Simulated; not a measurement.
# CFSi2: results and run times by method

CFSi2 (SMILES F[Si+]=C=[Si]) has 4 atoms, and is taken here with a charge of +1 and with spin multiplicity 1. A run at the PBE0/def2-TZVPD level (163 basis functions) finished in 15 s, on 1 thread of an AMD EPYC (Zen 3).

Neighbour distances: Si–F 1.56 Å, Si–C 1.71 to 1.78 Å. Single points, computed with an electronic-structure code. Each run used 2 threads of an Arm Neoverse V1.

| Method | Basis | Energy (hartree) | Wall time | Notes |
| --- | --- | --- | --- | --- |
| r²SCAN-D4 | def2-SVP (64 functions) | −716.11900 | 1.2 s | no search from other starts |
| HF | STO-3G (28 functions) | −706.26282 | 0.14 s |  |

No ratio is drawn from the two times, since the runs differ in settings.

Another geometry was used too. Neighbour distances: Si–F 1.62 Å, Si–C 1.69 to 1.72 Å. Single point, computed with an electronic-structure code. Settings: def2-TZVPD (163 functions). PBE0 took 15 s on 1 thread of an AMD EPYC (Zen 3). Result: energy −716.20303 hartree.

A busy host probably lengthened the run of PBE0.

The PBE0/def2-TZVPD run was launched with `dft run input.yaml --threads 1 --pin off --max-ram 2610MiB --events-out events.jsonl --progress --plain --runs-dir runs`.

Times are wall-clock times, each measured once on a host shared with other jobs, which makes it rough. The times of the program are those of a development build of December 2026. Unless noted, its times include a search for a lower state from other starts. Results belong to these settings; their convergence is not shown here.
